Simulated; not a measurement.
# The cost of calculations on CuSnSi2H2

CuSnSi2H2 (SMILES [SiH2]=[Sn]1[Si][Cu-]1) has 6 atoms, and is taken here with a charge of −1 and with spin multiplicity 3, which need not be its ground state. A run at the r²SCAN-D4/def2-SVPD level (130 basis functions) took 5.4 s, on 2 threads of an Intel Xeon 6975P-C (Granite Rapids).

Neighbour distances: Cu–Sn 2.29 Å, Sn–Si 2.09 to 2.46 Å, Cu–Si 2.31 Å, Si–H 1.09 to 1.10 Å. Single points, run with an electronic-structure code. Settings: unrestricted. Each run used 2 threads of an Intel Xeon 6975P-C (Granite Rapids).
- r²SCAN-D4 (def2-SVPD, 130 functions; no search from other starts; core potential): 5.4 s; energy −2434.36627 hartree
- HF (STO-3G, 65 functions): 35 s; energy −8155.82108 hartree

No cost ratio is given, since the runs differ in settings. The highest filled level lies above zero in at least one run, where the extra charge is then held only by the finite basis. ⟨S²⟩ of the unrestricted determinant reaches 3.19, against 2.00 for a pure spin state.

The r²SCAN-D4/def2-SVPD run was launched with `dft run input.yaml --threads 2 --pin off --max-ram 4350MiB --events-out events.jsonl --progress --plain --runs-dir runs`.

Each time is the wall time of a single run on a host shared with other jobs, which makes it rough. The times of the program are those of a development build of December 2026. Unless noted, its times include a search for a lower state from other starts. The results hold for the settings shown, and need not be converged.
